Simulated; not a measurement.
What PBE and MP2 cost for C7H16

C7H16 (SMILES CCCCCCC) has 23 atoms, and is taken here as neutral and with spin multiplicity 1. A run at the MP2/cc-pVTZ-DK level (427 basis functions) finished in 14 s, on 4 threads of an Arm Neoverse V1.

Neighbour distances: C–C 1.53 Å, C–H 1.09 to 1.10 Å. Single points, run with an electronic-structure code. Hardware for each run: 4 threads of an Arm Neoverse V1.

Method     Basis                        Energy (hartree)  Dipole (D)  Wall time  Notes
PBE-D4     def2-TZVPP                   −276.10195        0.09        8.1 s      also forces
r²SCAN-D4  def2-TZVPP                   −276.31686        0.09        15 s       also forces
HF         aug-cc-pVDZ (305 functions)  −274.43159        –           37 s
B3LYP-D4   def2-TZVPP                   −276.53565        0.09        18 s       also forces
PBE0-D4    def2-TZVPP                   −276.15962        0.08        18 s       also forces
ωB97M-V    def2-TZVPP                   −276.32020        0.09        40 s       also forces
B2PLYP     def2-TZVPP                   −276.21751        –           24 s
MP2        cc-pVTZ-DK (427 functions)   −275.84248        –           14 s       scalar-relativistic
CCSD(T)    cc-pVDZ                      −275.57372        –           27 s

With matching settings and hardware, r²SCAN-D4/def2-TZVPP took about 1.8 times as long as PBE-D4/def2-TZVPP, and ωB97M-V/def2-TZVPP about 4.9 times. No ratio to PBE-D4/def2-TZVPP is drawn for B2PLYP/def2-TZVPP, MP2/cc-pVTZ-DK or CCSD(T)/cc-pVDZ, since the runs differ in settings.

Another geometry was used too. Neighbour distances: C–C 1.52 Å, C–H 1.09 to 1.10 Å. Single points, run with an electronic-structure code.

Method   Basis                     Energy (hartree)  Correlation energy (hartree)  HOMO–LUMO gap (eV)  Dipole (D)  Wall time  Hardware                                             Notes
BLYP     def2-SVP (178 functions)  −275.98354        –                             8.09                0.05        50 s       1 thread, Arm Neoverse V1                            also forces
RPA@PBE  cc-pVDZ                   −276.08516        −1.71102                      –                   –           19 s       1 thread, Intel Xeon Platinum 8259CL (Cascade Lake)  7 frozen orbitals

No ratio is drawn from the two times, since the runs differ in hardware and settings.

The MP2/cc-pVTZ-DK run was launched with:
    dft run input.yaml --threads 4 --pin off --max-ram 11264MiB --backend cpu --events-out ev --progress --plain --runs-dir out

Times are wall-clock times, each measured once on a shared host, where other jobs can slow it. The program was a development build of December 2026, and later builds may differ in speed. Unless noted, its times include a search for a lower state from other starts. Results belong to these settings; their convergence is not shown here.
